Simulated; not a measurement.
# C6H9PS: results and run times by method

C6H9PS (SMILES CCc1scpc1C) has 17 atoms, and is taken here as neutral and with spin multiplicity 1. A run at the CCSD(T)/def2-SVP level (165 basis functions) took 64 s, on 4 threads of an Arm Neoverse V1. Every run below took under five minutes.

Neighbour distances: C–S 1.72 to 1.74 Å, C–P 1.73 to 1.79 Å, C–C 1.39 to 1.54 Å, C–H 1.10 to 1.11 Å. Single points, computed with an electronic-structure code. Each run used 4 threads of an Arm Neoverse V1.
- MP2 (def2-TZVPP, 396 functions; 16 frozen orbitals): 20 s; energy −972.13218 hartree, correlation energy −1.33379 hartree
- CCSD(T) (def2-SVP, 165 functions; 16 frozen orbitals): 64 s; energy −971.48693 hartree, correlation energy −1.19940 hartree

No cost ratio is given, since the runs differ in settings.

Another geometry was used too. Neighbour distances: C–S 1.71 to 1.73 Å, C–P 1.70 to 1.78 Å, C–C 1.36 to 1.53 Å, C–H 1.08 to 1.09 Å. Single point, run with an electronic-structure code. Settings: def2-SVP (165 functions); no search from other starts. r²SCAN-D4 took 2.9 s on 4 threads of an Arm Neoverse V1. Result: energy −973.00578 hartree.

The CCSD(T)/def2-SVP run was launched with `dft run input.yaml --threads 4 --pin off --max-ram 7830MiB --events-out events.jsonl --progress --plain --runs-dir runs`.

Each time is the wall time of a single run on a shared host, where other jobs can slow it. The times of the program are those of a development build of December 2026. Unless noted, its times include a search for a lower state from other starts. The results hold for the settings shown, and need not be converged.
